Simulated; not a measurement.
# How long does r²SCAN take for AlGeSiH5F?

AlGeSiH5F has 9 atoms, and is taken here with a charge of +1 and with spin multiplicity 1. A run at the r²SCAN-D4/def2-SVP level (107 basis functions) took 1.3 s, on 2 threads of an Intel Xeon 6975P-C (Granite Rapids). Every run below took under ten seconds.

Neighbour distances include: Ge–Si 2.51 Å, Al–F 1.69 Å, Ge–H 1.63 Å, Si–H 1.48 to 1.49 Å. No bond of normal length joins AlH2F and GeSiH3, which come within 2.48 Å. Single points, computed with an electronic-structure code. Each run used 2 threads of an Intel Xeon 6975P-C (Granite Rapids).

| Method | Basis | Energy (hartree) | HOMO–LUMO gap (eV) | Wall time | Notes |
| --- | --- | --- | --- | --- | --- |
| r²SCAN-D4 | def2-SVP (107 functions) | −2710.86455 | 1.79 | 1.3 s | no search from other starts |
| HF | STO-3G (46 functions) | −2677.10258 | – | 0.18 s |  |

No ratio is drawn from the two times, since the runs differ in settings.

The r²SCAN-D4/def2-SVP run was launched with `dft run input.yaml --threads 2 --pin off --max-ram 4350MiB --events-out events.jsonl --progress --plain --runs-dir runs`.

Each time is the wall time of a single run on a shared host, where other jobs can slow it. The times of the program are those of a development build of December 2026. Unless noted, its times include a search for a lower state from other starts. The results hold for the settings shown, and need not be converged.
